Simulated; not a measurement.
# How long does r²SCAN take for AlSi2SbH?

AlSi2SbH has 5 atoms, and is taken here with a charge of +1 and with spin multiplicity 1. A run at the r²SCAN-D4/def2-SVP level (85 basis functions) took 3.3 s, on 1 thread of an Intel Xeon 6975P-C (Granite Rapids). Every run below took under ten seconds.

Neighbour distances: Al–Sb 2.60 Å, Si–Si 2.34 Å, Al–Si 2.46 to 2.52 Å, Al–H 1.71 Å. Single points, computed with an electronic-structure code. Each one ran with 1 thread of an Intel Xeon 6975P-C (Granite Rapids).

| Method | Basis | Energy (hartree) | Wall time | Notes |
| --- | --- | --- | --- | --- |
| r²SCAN-D4 | def2-SVP (85 functions) | −1061.62860 | 3.3 s | no search from other starts; core potential |
| HF | STO-3G (55 functions) | −7061.78333 | 1.4 s |  |

No cost ratio is given, since the runs differ in settings.

The r²SCAN-D4/def2-SVP run was launched with `dft run input.yaml --threads 1 --pin off --max-ram 2610MiB --events-out events.jsonl --progress --plain --runs-dir runs`.

Times are wall-clock times, each measured once on a host shared with other jobs, which makes it rough. The times of the program are those of a development build of December 2026. Unless noted, its times include a search for a lower state from other starts. The results hold for the settings shown, and need not be converged.
